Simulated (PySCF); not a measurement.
# How long does PBE0 take for C7H14O?

C7H14O (SMILES CC(C)C(C)CC=O) has 22 atoms, and is taken here as neutral and with spin multiplicity 1. An NMR calculation at the PBE0/pcSseg-1 level (206 basis functions) took 51 s in PySCF, on 1 thread of an Arm Neoverse V1. Every run below took under a minute.

Neighbour distances: C–O 1.20 Å, C–C 1.50 to 1.54 Å, C–H 1.10 to 1.12 Å. NMR calculation, computed with PySCF 2.14.0 (with in-house routines). Settings: pcSseg-1 (206 functions); density fitting. PBE0 took 51 s on 1 thread of an Arm Neoverse V1. Result: mean C shielding 130.3 ppm, mean H shielding 29.50 ppm, HOMO–LUMO gap 6.69 eV.

The geometry is the same as above. Single point, computed with PySCF 2.14.0 (with in-house routines). Settings: ma-def2-SVP (214 functions); density fitting; continuum solvent, dimethylsulfoxide. ωB97X-D3(BJ) took 24 s on 1 thread of an Arm Neoverse V1. Result: energy −350.34141 hartree, HOMO–LUMO gap 11.58 eV, dipole 4.03 D.

Times are wall-clock times, each measured once on a shared host, where other jobs can slow it. Results belong to these settings; their convergence is not shown here.
